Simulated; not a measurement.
Timings for C3H2N: HF and r²SCAN

C3H2N has 6 atoms, and is taken here with a charge of +1 and with spin multiplicity 1. A run at the r²SCAN-D4/def2-SVP level (66 basis functions) took 5.1 s, on 1 thread of an Intel Xeon Platinum 8259CL (Cascade Lake). Every run below took under ten seconds.

Neighbour distances: C–N 1.13 Å, C–C 1.18 Å, C–H 1.09 to 1.10 Å. No bond of normal length joins CHN and C2H, which come within 1.45 Å. Single points, computed with an electronic-structure code. Hardware for each run: 1 thread of an Intel Xeon Platinum 8259CL (Cascade Lake).

Method     Basis                    Energy (hartree)  Wall time  Notes
r²SCAN-D4  def2-SVP (66 functions)  −169.27453        5.1 s      no search from other starts
HF         STO-3G (22 functions)    −166.35503        0.22 s

No cost ratio is given, since the runs differ in settings.

The r²SCAN-D4/def2-SVP run was launched with:
    dft run input.yaml --threads 1 --pin off --max-ram 2610MiB --events-out events.jsonl --progress --plain --runs-dir runs

Times are wall-clock times, each measured once on a host shared with other jobs, which makes it rough. The times of the program are those of a development build of December 2026. Unless noted, its times include a search for a lower state from other starts. The results hold for the settings shown, and need not be converged.
